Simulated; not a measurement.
# The cost of calculations on Zn2H2

Zn2H2 has 4 atoms, and is taken here as neutral and with spin multiplicity 1. A run at the CCSD(T)/def2-TZVPP level (156 basis functions) finished in 15 s, on 2 threads of an Arm Neoverse V1.

Neighbour distances: Zn–Zn 2.97 Å, Zn–H 1.55 Å. Single points, run with an electronic-structure code. Settings: def2-TZVPP (156 functions). Hardware for each run: 2 threads of an Arm Neoverse V1.

| Method | Energy (hartree) | Correlation energy (hartree) | HOMO–LUMO gap (eV) | Wall time | Notes |
| --- | --- | --- | --- | --- | --- |
| PBE-D4 | −3559.42704 | – | – | 2.6 s |  |
| r²SCAN-D4 | −3559.92603 | – | – | 3.7 s |  |
| B3LYP-D4 | −3560.07896 | – | – | 2.5 s |  |
| PBE0-D4 | −3559.45927 | – | 5.39 | 2.9 s |  |
| ωB97M-V | −3559.75581 | – | – | 8.5 s |  |
| CCSD(T) | −3557.70615 | −0.97560 | – | 15 s | 18 frozen orbitals |

With matching settings and hardware, r²SCAN-D4 took about 1.4 times as long as PBE-D4, ωB97M-V about 3.3 times and CCSD(T) about 5.9 times.

The CCSD(T) run was launched with `dft run in.yaml --threads 2 --pin off --events-out ev --progress --plain --max-ram 4352MiB`.

Each time is the wall time of a single run on a shared host, where other jobs can slow it. The times of the program are those of a development build of December 2026. Unless noted, its times include a search for a lower state from other starts. Results belong to these settings; their convergence is not shown here.
